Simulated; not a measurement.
How long does r²SCAN take for C5H6BOP?

C5H6BOP (SMILES Bc1cccc(O)p1) has 14 atoms, and is taken here as neutral and with spin multiplicity 1. A run at the r²SCAN-D4/def2-SVP level (146 basis functions) needed 12 s, on 2 threads of an AMD EPYC (Zen 3). Every run below took under a minute.

Neighbour distances include: C–P 1.75 to 1.76 Å, C–O 1.36 Å, C–C 1.38 to 1.40 Å, B–C 1.54 Å. Single points, run with an electronic-structure code. Hardware for each run: 2 threads of an AMD EPYC (Zen 3).

Method     Basis                     Energy (hartree)  HOMO–LUMO gap (eV)  Wall time  Notes
r²SCAN-D4  def2-SVP (146 functions)  −635.01728        2.91                12 s       no search from other starts
HF         STO-3G (50 functions)     −625.59785        –                   2.2 s

No ratio is drawn from the two times, since the runs differ in settings.

The r²SCAN-D4/def2-SVP run was launched with:
    dft run input.yaml --threads 2 --pin off --max-ram 5220MiB --events-out events.jsonl --progress --plain --runs-dir runs

Times are wall-clock times, each measured once on a host shared with other jobs, which makes it rough. The times of the program are those of a development build of December 2026. Unless noted, its times include a search for a lower state from other starts. The results hold for the settings shown, and need not be converged.
